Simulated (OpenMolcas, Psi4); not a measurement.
B2H2Cl2

B2H2Cl2 (SMILES [BH2-]B(Cl)Cl) has 6 atoms, and is taken here with a charge of −1 and with spin multiplicity 2.

Neighbour distances: B–Cl 1.83 to 1.84 Å, B–B 1.57 Å, B–H 1.20 Å. Single points with forces, run with OpenMolcas 26.06. Settings: aug-cc-pVDZ (118 functions); unrestricted. Each run used 1 thread of an Intel Xeon 6975P-C (Granite Rapids).

Method  Energy (hartree)  Wall time
PBE     −970.95158        72 s
revPBE  −971.23248        78 s
TPSS    −971.47521        1.8 min
r²SCAN  −971.32404        1.7 min
HF      −969.62966        22 s
B3LYP   −971.45482        68 s
PBE0    −971.04357        69 s

At the same numerical settings on the same kind of machine, r²SCAN took about 1.4 times as long as PBE, and PBE0 about as long. The highest filled level lies above zero in at least one run, where the extra charge is then held only by the finite basis.

Another geometry was used too. Neighbour distances: B–Cl 1.73 Å, B–B 1.69 Å, B–H 1.17 Å. Single points, computed with Psi4 1.11. Settings: aug-cc-pVDZ (118 functions); unrestricted. Each run used 1 thread of an Intel Xeon at 2.6 GHz (Ice Lake).

Method   Energy (hartree)  Notes
ωB97M-V  −971.32895
B2PLYP   −971.05286        12 frozen orbitals; density fitting for correlation

The B2PLYP run was launched with:
    python calc.py

Each time is the wall time of a single run on a host shared with other jobs, which makes it rough. The results hold for the settings shown, and need not be converged.
